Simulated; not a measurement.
What PBE and CCSD(T) cost for PbTe2

PbTe2 has 3 atoms, and is taken here with a charge of +1 and with spin multiplicity 2. A run at the CCSD(T)/def2-SVP level (78 basis functions) needed 4.9 s, on 4 threads of an Arm Neoverse V2, building on an earlier run.

Neighbour distances: Pb–Te 2.92 Å, Te–Te 2.69 Å. Single points, computed with an electronic-structure code. Settings: unrestricted; no search from other starts; core potential; started from an earlier run. Each run used 4 threads of an Arm Neoverse V2.

Method     Basis                      Energy (hartree)  Correlation energy (hartree)  Wall time  Notes
PBE-D4     def2-TZVP (150 functions)  −728.81021        –                             2.4 s
revPBE-D4  def2-TZVP (150 functions)  −728.96449        –                             2.4 s
r²SCAN-D4  def2-TZVP (150 functions)  −729.07814        –                             6.0 s      also forces
LC-ωPBE    def2-TZVP (150 functions)  −728.84076        –                             4.8 s
PBE0-D4    def2-TZVP (150 functions)  −728.80430        –                             3.6 s
ωB97M-V    def2-TZVP (150 functions)  −728.63744        –                             17 s
PBE-QIDH   def2-TZVP (150 functions)  −728.24148        –                             6.5 s      12 frozen orbitals
MP2        def2-TZVP (150 functions)  −726.99389        −1.28389                      3.7 s      12 frozen orbitals
RPA@PBE    def2-TZVP (150 functions)  −727.25713        −1.59272                      5.5 s      12 frozen orbitals
CCSD(T)    def2-SVP (78 functions)    −726.01693        −0.33592                      4.9 s      12 frozen orbitals

No ratio to PBE-D4/def2-TZVP is drawn for the higher levels, because of different settings or a start from an earlier run.

The CCSD(T)/def2-SVP run was launched with:
    dft run in.yaml --threads 4 --pin off --events-out ev --progress --plain --max-ram 3916MiB

Times are wall-clock times, each measured once on a host shared with other jobs, which makes it rough. The times of the program are those of a development build of December 2026. The results hold for the settings shown, and need not be converged.
